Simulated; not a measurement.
What PBEsol and HSE06 cost for AlSi64

The system is a supercell of composition AlSi64 with a charge of −1 per cell. A run at the HSE06 level (65 atoms, 1×1×1 shifted k mesh) needed 20 s, on one NVIDIA GB200 GPU and 8 threads of an Arm Neoverse V2. Every run below took under a minute.

Cell: 65 atoms, edges of 10.866 Å, angles of 90°, 19.74 Å³ per atom. Single point with forces, populations and analysis of states, computed with an electronic-structure code. Settings: plane waves to 420 eV with PAW; a 1×1×1 shifted k mesh; spin-polarised; symmetry off. HSE06 took 20 s on one NVIDIA GB200 GPU and 8 threads of an Arm Neoverse V2. Result: largest force 0.055 eV/Å.

At one k point in this cell, the results of HSE06 may be off.

Starting cell: 65 atoms, edges of 10.866 Å, angles of 90°, 19.74 Å³ per atom. Its atoms' positions may differ from those above. Relaxation of the atoms, computed with an electronic-structure code. Further output: populations. Settings: plane waves to 420 eV with PAW; a 1×1×1 shifted k mesh; no spin polarisation; symmetry off. PBEsol took 36 s on 7 threads of an Arm Neoverse V2. Result: gap 0.02 eV.

The HSE06 run was launched with:
    dft run in.yaml --threads 8 --pin off --max-ram 118750MiB --runs-dir r --events-out ev --progress --plain --backend cuda --devices 0, --max-vram 170GiB

Times are wall-clock times, each measured once on a shared host, where other jobs can slow it. Other jobs may have used the GPU too. The times of the program are those of a development build of December 2026. With spin, its times can include a search for a lower state. Gaps lie between the cell's highest filled and lowest empty level on the k mesh. The results hold for the settings shown, and need not be converged.
